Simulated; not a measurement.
# What PBE and r²SCAN cost for Cd4Sb2O

The system is a crystal of composition Cd4Sb2O. A run at the r²SCAN level (7 atoms, 10×10×10 k mesh) finished in 2.2 min, on 1 thread of an Arm Neoverse V2.

Cell: 7 atoms, space group I4/mmm, edges of 8.653 Å, angles of 149°, 149° and 44.4°, 24.49 Å³ per atom. Single points with forces and stress, run with an electronic-structure code. Settings: a 10×10×10 k mesh; no spin polarisation. Hardware for each run: 1 thread of an Arm Neoverse V2.

| Method | Basis | Gap (eV) | Pressure (GPa) | Largest force (eV/Å) | Wall time | Notes |
| --- | --- | --- | --- | --- | --- | --- |
| PBE | PAW, 420 eV | none | 0.0 | 0.002 | 4.9 min | also bands on a path, DOS, Bader charges, populations and fields on a grid |
| r²SCAN | PAW, 500 eV | none | −2.0 | 0.131 | 2.2 min |  |

No cost ratio is given, since the runs differ in settings.

The r²SCAN run was launched with `dft run input.yaml --threads 1 --pin off --max-ram 2560MiB --backend cpu --events-out ev --progress --plain --runs-dir out`.

Each time is the wall time of a single run on a shared host, where other jobs can slow it. The times of the program are those of a development build of December 2026. Results belong to these settings; their convergence is not shown here.
